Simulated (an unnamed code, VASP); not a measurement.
# How long does HSE06 take for Si33C32?

The system is a supercell of composition Si33C32. A run at the HSE06 level (65 atoms, 1×1×1 shifted k mesh) finished in 74 s in the unnamed code, on one NVIDIA H100 GPU and 2 threads of an AMD EPYC 7R13 (Zen 3).

Cell: 65 atoms, edges of 8.714 Å, angles of 90°, 10.18 Å³ per atom. Single point with forces, populations and analysis of states, run with the unnamed code. Settings: plane waves to 420 eV with PAW; a 1×1×1 shifted k mesh; no spin polarisation; symmetry off. HSE06 took 74 s on one NVIDIA H100 GPU and 2 threads of an AMD EPYC 7R13 (Zen 3). Result: largest force 0.254 eV/Å.

At one k point in this cell, the results of HSE06 may be off.

The cell is the same as above. Single point with forces and stress, run with VASP 6.6.1. Settings: plane waves to 520 eV with PAW (C, Si); a 1×1×1 shifted k mesh; no spin polarisation; symmetry off; PBEsol. Result: gap 1.01 eV, pressure 5.1 GPa, largest force 0.268 eV/Å.

A busy host probably lengthened the run of PBEsol.

The HSE06 run was launched with `dft run in.yaml --threads 2 --pin off --max-ram 30400MiB --runs-dir r --events-out ev --progress --plain --backend cuda --devices 0, --max-vram 18GiB`.

Times are wall-clock times, each measured once on a host shared with other jobs, which makes it rough. Other jobs may have used the GPU too. The unnamed code was a development build of December 2026, and later builds may differ in speed. Gaps lie between the cell's highest filled and lowest empty level on the k mesh. The 1×1×1 mesh is coarse, and a denser one would cost more. The results hold for the settings shown, and need not be converged.
